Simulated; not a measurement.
# B3N3H5SCl at 3 levels of theory: results, times and hardware

B3N3H5SCl (SMILES SN1BNBNB1Cl) has 13 atoms, and is taken here as neutral and with spin multiplicity 1. A run at the CCSD(T)/def2-SVP level (145 basis functions) took 81 s, on 2 threads of an Intel Xeon at 2.5 GHz (Skylake/Cascade Lake). Every run below took under five minutes.

Neighbour distances include: N–S 1.73 Å, B–Cl 1.77 Å, B–N 1.42 to 1.44 Å, S–H 1.35 Å. Single points, computed with an electronic-structure code. Each one ran with 2 threads of an Intel Xeon at 2.5 GHz (Skylake/Cascade Lake).
- MP2 (def2-TZVPP, 340 functions; 16 frozen orbitals): 36 s; energy −1099.00236 hartree, correlation energy −1.25661 hartree
- CCSD(T) (def2-SVP, 145 functions; 16 frozen orbitals): 81 s; energy −1098.27136 hartree, correlation energy −1.08776 hartree

No ratio is drawn from the two times, since the runs differ in settings.

Another geometry was used too. Neighbour distances include: N–S 1.74 Å, B–Cl 1.75 Å, B–N 1.41 to 1.43 Å, S–H 1.34 Å. Single point, run with an electronic-structure code. Settings: def2-SVP (145 functions); no search from other starts. r²SCAN-D4 took 7.5 s on 2 threads of an Intel Xeon at 2.5 GHz (Skylake/Cascade Lake). Result: energy −1099.84155 hartree, HOMO–LUMO gap 4.69 eV.

The CCSD(T)/def2-SVP run was launched with `dft run input.yaml --threads 2 --pin off --max-ram 5220MiB --events-out events.jsonl --progress --plain --runs-dir runs`.

Each time is the wall time of a single run on a host shared with other jobs, which makes it rough. The times of the program are those of a development build of December 2026. Unless noted, its times include a search for a lower state from other starts. The results hold for the settings shown, and need not be converged.
